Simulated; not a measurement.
# How long does HSE06 take for W24SbSe47?

The system is a supercell of composition W24SbSe47 with a charge of −1 per cell. A run at the HSE06 level (72 atoms, 1×1×1 shifted k mesh) took 43 s, on one NVIDIA H100 GPU and 4 threads of an AMD EPYC 7R13 (Zen 3), building on an earlier run.

Cell: 72 atoms, edges of 11.258, 11.258 and 12.826 Å, angles of 90°, 90° and 120°, 19.55 Å³ per atom. Single points with forces, run with an electronic-structure code. Settings: no spin polarisation. Each one ran with one NVIDIA H100 GPU and 4 threads of an AMD EPYC 7R13 (Zen 3).
- PBE (plane waves to 420 eV with PAW (an earlier set); 2×2×2 shifted mesh; started from an earlier run; also populations and analysis of states): 17 s; gap 1.15 eV, largest force 0.066 eV/Å
- r²SCAN (plane waves to 500 eV with PAW (an earlier set); 2×2×2 shifted mesh): 8.0 s; gap 1.29 eV, largest force 0.420 eV/Å
- HSE06 (plane waves to 420 eV with PAW (an earlier set); 1×1×1 shifted mesh; started from an earlier run; also populations and analysis of states): 43 s; gap 2.10 eV, largest force 0.582 eV/Å

No ratio to PBE is drawn for r²SCAN or HSE06, since the runs differ in settings.

Times are wall-clock times, each measured once on a shared host, where other jobs can slow it. Other jobs may have used the GPU too. The times of the program are those of a development build of December 2026. Gaps lie between the cell's highest filled and lowest empty level on the k mesh. The results hold for the settings shown, and need not be converged.
